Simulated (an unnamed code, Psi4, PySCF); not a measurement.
How long does CCSD(T) take for CClF?

CClF (SMILES F[C]Cl) has 3 atoms, and is taken here as neutral and with spin multiplicity 3, which need not be its ground state.

Neighbour distances: C–Cl 1.64 Å, C–F 1.33 Å. Single points, run with the unnamed code. Settings: STO-3G (19 functions); unrestricted. Each one ran with 1 thread of an Intel Xeon Platinum 8488C (Sapphire Rapids).

Method    Energy (hartree)  Correlation energy (hartree)  Wall time  Notes
PBE       −590.71011        –                             0.95 s
revPBE    −590.94013        –                             0.86 s
r²SCAN    −591.01344        –                             2.4 s
HF        −589.89924        –                             0.12 s
B3LYP     −591.03875        –                             1.0 s
HSE06     −590.79237        –                             1.2 s
PBE0      −590.80512        –                             0.96 s
B2PLYP    −590.72857        –                             0.92 s     7 frozen orbitals
MP2       −589.95088        −0.05164                      0.12 s     7 frozen orbitals
RPA@PBE   −590.01339        −0.14382                      1.1 s      7 frozen orbitals
CCSD(T)   −589.96975        −0.07050                      0.20 s     7 frozen orbitals
CCSDT     −589.97062        −0.07138                      0.50 s     7 frozen orbitals
CCSDT(Q)  −589.97062        −0.07137                      0.89 s     7 frozen orbitals
CCSDTQ    −589.97054        −0.07130                      75 s       7 frozen orbitals
full CI   −589.97052        –                             0.32 s     7 frozen orbitals

No ratio to PBE is drawn for the higher levels, because of different settings or searches for a lower state. CCSDTQ lies 0.79 millihartree below CCSD(T).

The geometry is the same as above. Single points, run with PySCF 2.14.0. Settings: STO-6G (19 functions); unrestricted. Each run used 1 thread of an Arm Neoverse V1.

Method   Energy (hartree)  Correlation energy (hartree)  Dipole (D)  Notes
PBE      −595.44869        –                             0.87
r²SCAN   −595.75722        –                             0.80
PBE0     −595.53350        –                             0.79
B2PLYP   −595.45565        –                             –           7 frozen orbitals
MP2      −594.65605        −0.05168                      –           7 frozen orbitals
CISD     −594.67191        −0.06754                      –           7 frozen orbitals
CCSD(T)  −594.67511        −0.07074                      –           7 frozen orbitals
CCSDT    −594.67600        −0.07163                      –           7 frozen orbitals

CCSDT lies 0.89 millihartree below CCSD(T).

The geometry is the same as above. Single points, computed with Psi4 1.11. Settings: unrestricted.

Method   Basis                    Energy (hartree)  Correlation energy (hartree)  Dipole (D)  Notes
HF       def2-SVP (46 functions)  −596.42426        –                             0.88        also forces
PBE0     cc-pVTZ (94 functions)   −597.77555        –                             0.58        also forces
B2PLYP   6-31G* (49 functions)    −599.97579        –                             –           7 frozen orbitals; ZORA; density fitting for correlation; Cartesian functions
CCSD(T)  def2-SVP (46 functions)  −598.18873        −0.44409                      –           no frozen orbitals; DKH3

No ratio to HF/def2-SVP is drawn for PBE0/cc-pVTZ, B2PLYP/6-31G* or CCSD(T)/def2-SVP, since the runs differ in hardware or settings.

The CCSD(T)/def2-SVP run was launched with:
    psi4 job.inp job.out -n 1

Times are wall-clock times, each measured once on a host shared with other jobs, which makes it rough. The times of the unnamed code are those of a development build of December 2026. Unless noted, its times include a search for a lower state from other starts. The results hold for the settings shown, and need not be converged.
